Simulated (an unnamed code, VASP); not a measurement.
# Bi2P3: results and run times by method

The system is a crystal of composition Bi2P3. A run at the HSE06 level (10 atoms, 2×2×2 k mesh) took 9.6 min in VASP, with 1 MPI rank on an Intel Xeon.

Starting cell: 10 atoms, space group Pn-3m, edges of 6.067 Å, angles of 90°, 22.33 Å³ per atom. Relaxation of cell and atoms, computed with the unnamed code. Further output: DOS, Bader charges, populations and fields on a grid. Settings: plane waves to 420 eV with PAW; a 6×6×6 k mesh; no spin polarisation; started from an earlier run; PBE on 2 threads of an Intel Xeon 6975P-C (Granite Rapids). Result: relaxed volume 28.96 Å³/atom, no gap.

The cell is the same as at the start above. Single point, run with VASP 6.6.1. Settings: plane waves to 400 eV with PAW (Bi_d, P); a 2×2×2 k mesh; no spin polarisation. HSE06 (PRECFOCK = Fast) took 9.6 min with 1 MPI rank on an Intel Xeon. Result: no gap, pressure 21.0 GPa.

The time of HSE06 includes a first step with PBE, which took 24 s.

Each step of the HSE06 run was launched with `mpirun -np 1 vasp_std > vasp.out`.

Times are wall-clock times, each measured once on a host shared with other jobs, which makes it rough. The 2×2×2 mesh is coarse, and a denser one would cost more. The results hold for the settings shown, and need not be converged.
